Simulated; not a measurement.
# Timings for CH5AlN2O: PBE, CCSD(T) and more

CH5AlN2O has 10 atoms, and is taken here as neutral and with spin multiplicity 1. A run at the CCSD(T)/def2-TZVPP level (236 basis functions) needed 1.7 min, on 4 threads of an Arm Neoverse V1. Every run below took under five minutes.

Neighbour distances include: Al–O 1.68 Å, Al–N 1.77 Å, Al–C 2.29 Å, C–N 1.47 Å. Single points, run with an electronic-structure code. Hardware for each run: 4 threads of an Arm Neoverse V1.

| Method | Basis | Energy (hartree) | Correlation energy (hartree) | HOMO–LUMO gap (eV) | Dipole (D) | Wall time | Notes |
| --- | --- | --- | --- | --- | --- | --- | --- |
| PBE-D4 | def2-TZVPP (236 functions) | −468.07027 | – | 4.08 | 1.12 | 2.7 s | also forces |
| r²SCAN-D4 | def2-TZVPP (236 functions) | −468.31992 | – | 4.80 | 1.17 | 4.1 s | also forces |
| PBE0-D4 | def2-TZVPP (236 functions) | −468.10122 | – | 6.22 | – | 2.4 s |  |
| ωB97M-V | def2-TZVPP (236 functions) | −468.37226 | – | 10.09 | 1.21 | 10 s | also forces |
| ωB97X-V | def2-TZVPP (236 functions) | −468.35187 | – | 10.54 | – | 7.0 s |  |
| B2PLYP | def2-TZVPP (236 functions) | −468.18280 | – | – | – | 4.6 s | 9 frozen orbitals |
| MP2 | def2-QZVPP (448 functions) | −467.63406 | −0.96681 | – | – | 19 s | 9 frozen orbitals |
| CCSD(T) | def2-TZVPP (236 functions) | −467.60589 | −0.95731 | – | – | 1.7 min | 9 frozen orbitals |

On like hardware and at like settings, r²SCAN-D4/def2-TZVPP took about 1.5 times as long as PBE-D4/def2-TZVPP, and ωB97M-V/def2-TZVPP about 3.7 times. No ratio to PBE-D4/def2-TZVPP is drawn for the other higher levels, since the runs differ in settings.

The CCSD(T)/def2-TZVPP run was launched with `dft run in.yaml --threads 4 --pin off --events-out ev --progress --plain --max-ram 10444MiB`.

Each time is the wall time of a single run on a host shared with other jobs, which makes it rough. The times of the program are those of a development build of December 2026. Unless noted, its times include a search for a lower state from other starts. The results hold for the settings shown, and need not be converged.
